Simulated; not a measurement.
# Timings for VSCl2F: B3LYP and CAM-B3LYP

VSCl2F has 5 atoms, and is taken here with a charge of −1 and with spin multiplicity 2. A run at the CAM-B3LYP-D3(BJ)-ATM/aug-pcseg-2 level (277 basis functions) took 76 s, on 4 threads of an Arm Neoverse V2.

Neighbour distances: V–Cl 2.12 Å, V–S 1.98 Å, V–F 1.71 Å. Single points with forces, computed with an electronic-structure code. Each one ran with 4 threads of an Arm Neoverse V2.
- B3LYP (def2-SVP, 99 functions; restricted open-shell; scalar-relativistic): 12 s; energy −2370.14403 hartree
- CAM-B3LYP-D3(BJ)-ATM (aug-pcseg-2, 277 functions; unrestricted): 76 s; energy −2362.93145 hartree

No ratio is drawn from the two times, since the runs differ in settings.

The CAM-B3LYP-D3(BJ)-ATM/aug-pcseg-2 run was launched with `dft run in.yaml --threads 4 --pin off --events-out ev --progress --plain --max-ram 10444MiB`.

Times are wall-clock times, each measured once on a host shared with other jobs, which makes it rough. The times of the program are those of a development build of December 2026. Unless noted, its times include a search for a lower state from other starts. Results belong to these settings; their convergence is not shown here.
